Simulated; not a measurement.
# NaI at 3 levels of theory: results, times and hardware

The system is a crystal of composition NaI. A run at the HSE06 level (2 atoms, 6×6×6 k mesh) needed 9.1 min, on 1 thread of an Arm Neoverse V1. Every run below took under ten minutes.

Cell: 2 atoms, space group Fm-3m, edges of 4.497 Å, angles of 120°, 120° and 90°, 32.14 Å³ per atom. Single points, run with an electronic-structure code. Settings: plane waves to 420 eV with PAW; no spin polarisation. Each run used 1 thread of an Arm Neoverse V1.
- PBE-D3(BJ) (8×8×8 mesh; started from an earlier run; also analysis of states): 4.6 s; gap 3.79 eV
- HSE06 (6×6×6 mesh; also forces, stress, bands on a path, DOS and populations): 9.1 min; gap 4.83 eV, pressure 1.1 GPa

No ratio is drawn from the two times, since the runs differ in settings.

Starting cell: 4 atoms, space group I4/mmm, edges of 9.063 Å, angles of 151.7°, 151.7° and 40.4°, 41.69 Å³ per atom. Relaxation of cell and atoms, computed with an electronic-structure code. Further output: fields on a grid. Settings: plane waves to 500 eV with PAW; an 8×8×8 k mesh; no spin polarisation. r²SCAN+rVV10 took 3.0 min on 2 threads of an Arm Neoverse V2. Result: relaxed volume 38.81 Å³/atom, gap 4.06 eV.

The HSE06 run was launched with `dft run input.yaml --threads 1 --pin off --max-ram 2048MiB --backend cpu --events-out ev --progress --plain --runs-dir out`.

Each time is the wall time of a single run on a host shared with other jobs, which makes it rough. The program was a development build of December 2026, and later builds may differ in speed. Gaps are read on the k mesh, which can miss the band edges. The results hold for the settings shown, and need not be converged.
